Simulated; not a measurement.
# Timings for C2H7AlOS: PBE, CCSD(T) and more

C2H7AlOS (SMILES [AlH2][CH2]OCS) has 12 atoms, and is taken here as neutral and with spin multiplicity 1. A run at the CCSD(T)/def2-TZVPP level (275 basis functions) finished in 3.5 min, on 4 threads of an Arm Neoverse V1. Every run below took under five minutes.

Neighbour distances include: C–S 1.82 Å, Al–C 1.97 Å, C–O 1.39 to 1.42 Å, S–H 1.34 Å. Single points, run with an electronic-structure code. Hardware for each run: 4 threads of an Arm Neoverse V1.

| Method | Basis | Energy (hartree) | Correlation energy (hartree) | HOMO–LUMO gap (eV) | Dipole (D) | Wall time | Notes |
| --- | --- | --- | --- | --- | --- | --- | --- |
| PBE-D4 | def2-TZVPP (275 functions) | −795.81331 | – | 3.70 | 0.67 | 3.2 s | also forces |
| r²SCAN-D4 | def2-TZVPP (275 functions) | −796.16502 | – | 4.30 | 0.71 | 6.0 s | also forces |
| B3LYP-D4 | def2-TZVPP (275 functions) | −796.36983 | – | 5.25 | 0.67 | 6.5 s | also forces |
| PBE0-D4 | def2-TZVPP (275 functions) | −795.88008 | – | 5.73 | – | 4.0 s |  |
| ωB97X-V | def2-TZVPP (275 functions) | −796.16013 | – | 10.03 | – | 10 s |  |
| B2PLYP | def2-TZVPP (275 functions) | −795.93579 | – | – | – | 7.0 s | 13 frozen orbitals |
| MP2 | def2-QZVPP (521 functions) | −795.09038 | −0.90481 | – | – | 30 s | 13 frozen orbitals |
| CCSD(T) | def2-TZVPP (275 functions) | −795.09200 | −0.93227 | – | – | 3.5 min | 13 frozen orbitals |

On like hardware and at like settings, r²SCAN-D4/def2-TZVPP took about 1.9 times as long as PBE-D4/def2-TZVPP, and B3LYP-D4/def2-TZVPP about 2.1 times. No ratio to PBE-D4/def2-TZVPP is drawn for the other higher levels, since the runs differ in settings.

The CCSD(T)/def2-TZVPP run was launched with `dft run in.yaml --threads 4 --pin off --events-out ev --progress --plain --max-ram 10444MiB`.

Each time is the wall time of a single run on a host shared with other jobs, which makes it rough. The program was a development build of December 2026, and later builds may differ in speed. Unless noted, its times include a search for a lower state from other starts. Results belong to these settings; their convergence is not shown here.
